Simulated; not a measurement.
How long does CCSD(T) take for C2H4AlClGe?

C2H4AlClGe (SMILES Cl[C]1=[CH][GeH2][AlH]1) has 9 atoms, and is taken here as neutral and with spin multiplicity 1. A run at the CCSD(T)/def2-TZVPP level (250 basis functions) needed 2.7 min, on 4 threads of an Arm Neoverse V2. Every run below took under five minutes.

Neighbour distances include: Al–Ge 2.44 Å, Ge–C 1.98 Å, C–Cl 1.74 Å, Al–C 1.95 Å. Single points, computed with an electronic-structure code. Each one ran with 4 threads of an Arm Neoverse V2.

Method      Basis                       Energy (hartree)  Correlation energy (hartree)  HOMO–LUMO gap (eV)  Dipole (D)  Wall time  Notes
LDA         def2-TZVPP (250 functions)  −2851.83476       –                             3.21                –           1.4 s
revPBE-D4   def2-TZVPP (250 functions)  −2857.96526       –                             3.36                –           2.3 s
B97M-V      def2-TZVPP (250 functions)  −2857.69977       –                             3.74                –           10 s
r²SCAN-D4   def2-TZVPP (250 functions)  −2858.14650       –                             3.77                1.39        6.0 s      also forces
HF          STO-3G (50 functions)       −2840.70216       –                             –                   4.19        0.35 s     scalar-relativistic; also forces
HSE06-D4    def2-TZVPP (250 functions)  −2857.62512       –                             4.40                –           4.3 s
PBE0-D4     def2-TZVPP (250 functions)  −2857.64316       –                             5.16                –           3.9 s
r²SCAN0-D4  def2-TZVPP (250 functions)  −2858.10986       –                             5.44                –           7.0 s
PBE-QIDH    def2-TZVPP (250 functions)  −2857.12062       –                             –                   –           7.0 s      21 frozen orbitals
MP2         def2-QZVPP (463 functions)  −2856.05363       −1.13855                      –                   –           23 s       21 frozen orbitals
RPA@PBE     def2-TZVPP (250 functions)  −2856.13892       −1.36399                      –                   –           6.0 s      21 frozen orbitals
CCSD(T)     def2-TZVPP (250 functions)  −2855.76108       −0.91048                      –                   –           2.7 min    21 frozen orbitals

At the same numerical settings on the same kind of machine, PBE-QIDH/def2-TZVPP took about 5.0 times as long as LDA/def2-TZVPP, RPA@PBE/def2-TZVPP about 4.3 times and CCSD(T)/def2-TZVPP about 120 times. No ratio to LDA/def2-TZVPP is drawn for r²SCAN-D4/def2-TZVPP or MP2/def2-QZVPP, since the runs differ in settings.

The CCSD(T)/def2-TZVPP run was launched with:
    dft run in.yaml --threads 4 --pin off --events-out ev --progress --plain --max-ram 10444MiB

Each time is the wall time of a single run on a shared host, where other jobs can slow it. The program was a development build of December 2026, and later builds may differ in speed. Unless noted, its times include a search for a lower state from other starts. The results hold for the settings shown, and need not be converged.
